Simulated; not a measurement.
# GdMn2Si2: results and run times by method

The system is a crystal of composition GdMn2Si2. A relaxation of cell and atoms at the r²SCAN level (5 atoms, 8×8×8 k mesh) needed 62 s, on 8 threads of an Arm Neoverse V1. Every run below took under ten minutes.

Starting cell: 5 atoms, space group I4/mmm, edges of 5.754 Å, angles of 140.1°, 140.1° and 57.7°, 15.52 Å³ per atom. Relaxations of cell and atoms, run with an electronic-structure code.
- LDA (plane waves to 420 eV with PAW; 12×12×12 mesh; spin-polarised; also populations): 5.9 min on 4 threads of an Intel Xeon at 2.5 GHz (Skylake/Cascade Lake); relaxed volume 14.83 Å³/atom, no gap, net moment 3.87 μB
- PBEsol (plane waves to 420 eV with PAW; 12×12×12 mesh; no spin polarisation; also fields on a grid): 8.9 min on 1 thread of an Intel Xeon at 2.5 GHz (Skylake/Cascade Lake); relaxed volume 14.69 Å³/atom, no gap
- r²SCAN (plane waves to 500 eV with PAW; 8×8×8 mesh; spin-polarised; also populations): 62 s on 8 threads of an Arm Neoverse V1; relaxed volume 15.99 Å³/atom, no gap, net moment 2.71 μB

No ratio to LDA is drawn for r²SCAN, since the runs differ in hardware and settings.

The r²SCAN run was launched with `dft run input.yaml --threads 8 --pin off --max-ram 20480MiB --backend cpu --events-out ev --progress --plain --runs-dir out`.

Times are wall-clock times, each measured once on a shared host, where other jobs can slow it. The program was a development build of December 2026, and later builds may differ in speed. With spin, its times can include a search for a lower state. Some runs may not have reached the lowest state. Results belong to these settings; their convergence is not shown here.
